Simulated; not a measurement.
# Timings for CH2InN: PBE, CCSD(T) and more

CH2InN has 5 atoms, and is taken here with a charge of +1 and with spin multiplicity 2. A run at the CCSD(T)/def2-TZVPP level (140 basis functions) took 43 s, on 4 threads of an Arm Neoverse V2, building on an earlier run. Every run below took under a minute.

Neighbour distances: In–C 2.15 Å, C–N 1.17 Å, In–H 1.71 Å. Single points, computed with an electronic-structure code. Settings: unrestricted; core potential. Hardware for each run: 4 threads of an Arm Neoverse V2.

| Method | Basis | Energy (hartree) | Correlation energy (hartree) | Wall time | Notes |
| --- | --- | --- | --- | --- | --- |
| PBE-D4 | def2-TZVP (124 functions) | −283.68012 | – | 2.6 s | no search from other starts; started from an earlier run |
| r²SCAN-D4 | def2-TZVP (124 functions) | −283.80287 | – | 5.5 s | no search from other starts; started from an earlier run |
| PBE0-D4 | def2-TZVP (124 functions) | −283.66619 | – | 3.6 s |  |
| CCSD(T) | def2-TZVPP (140 functions) | −282.93019 | −0.60895 | 43 s | 6 frozen orbitals; no search from other starts; started from an earlier run |

No ratio to PBE-D4/def2-TZVP is drawn for r²SCAN-D4/def2-TZVP, PBE0-D4/def2-TZVP or CCSD(T)/def2-TZVPP, because of different settings or a start from an earlier run. The T1 diagnostic reaches 0.087, so coupled cluster is less dependable here than usual.

The CCSD(T)/def2-TZVPP run was launched with `dft run in.yaml --threads 4 --pin off --events-out ev --progress --plain --max-ram 3916MiB`.

Times are wall-clock times, each measured once on a shared host, where other jobs can slow it. The times of the program are those of a development build of December 2026. Unless noted, its times include a search for a lower state from other starts. Results belong to these settings; their convergence is not shown here.
